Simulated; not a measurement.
C2HBGe at 2 levels of theory: results, times and hardware

C2HBGe (SMILES [B][C]1=[Ge]=[CH]1) has 5 atoms, and is taken here as neutral and with spin multiplicity 3, which need not be its ground state. A run at the r²SCAN-D4/def2-SVP level (79 basis functions) finished in 9.4 s, on 1 thread of an AMD EPYC (Zen 3).

Neighbour distances: Ge–C 1.87 to 2.11 Å, C–C 1.39 Å, B–C 1.37 Å, C–H 1.08 Å. Single points, run with an electronic-structure code. Settings: unrestricted. Each one ran with 1 thread of an AMD EPYC (Zen 3).

Method     Basis                    Energy (hartree)  Wall time  Notes
r²SCAN-D4  def2-SVP (79 functions)  −2178.06949       9.4 s      no search from other starts
HF         STO-3G (34 functions)    −2151.27670       4.5 s

No ratio is drawn from the two times, since the runs differ in settings. ⟨S²⟩ of the unrestricted determinant reaches 2.18, against 2.00 for a pure spin state. A busy host probably lengthened the run of HF/STO-3G.

The r²SCAN-D4/def2-SVP run was launched with:
    dft run input.yaml --threads 1 --pin off --max-ram 2610MiB --events-out events.jsonl --progress --plain --runs-dir runs

Each time is the wall time of a single run on a shared host, where other jobs can slow it. The program was a development build of December 2026, and later builds may differ in speed. Unless noted, its times include a search for a lower state from other starts. Results belong to these settings; their convergence is not shown here.
